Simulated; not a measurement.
# What r²SCAN and PBE0 cost for CH5O3Y

CH5O3Y has 10 atoms, and is taken here as neutral and with spin multiplicity 3, which need not be its ground state. A run at the PBE0/def2-TZVPD level (242 basis functions) took 62 s, on 2 threads of an Arm Neoverse V2.

Neighbour distances: Y–O 2.03 Å, C–O 1.38 Å, O–H 0.96 Å, C–H 1.11 Å. Single point, computed with an electronic-structure code. Settings: def2-TZVPD (242 functions); unrestricted; core potential. PBE0 took 62 s on 2 threads of an Arm Neoverse V2. Result: energy −304.93560 hartree.

Another geometry was used too. Neighbour distances: Y–O 2.03 to 2.04 Å, C–O 1.38 Å, O–H 0.96 Å, C–H 1.11 Å. Single point, computed with an electronic-structure code. Settings: def2-SVP (112 functions); unrestricted; no search from other starts; core potential. r²SCAN-D4 took 7.2 s on 2 threads of an Arm Neoverse V2. Result: energy −304.80995 hartree.

The PBE0/def2-TZVPD run was launched with `dft run input.yaml --threads 2 --pin off --max-ram 5220MiB --events-out events.jsonl --progress --plain --runs-dir runs`.

Times are wall-clock times, each measured once on a host shared with other jobs, which makes it rough. The program was a development build of December 2026, and later builds may differ in speed. Unless noted, its times include a search for a lower state from other starts. The results hold for the settings shown, and need not be converged.
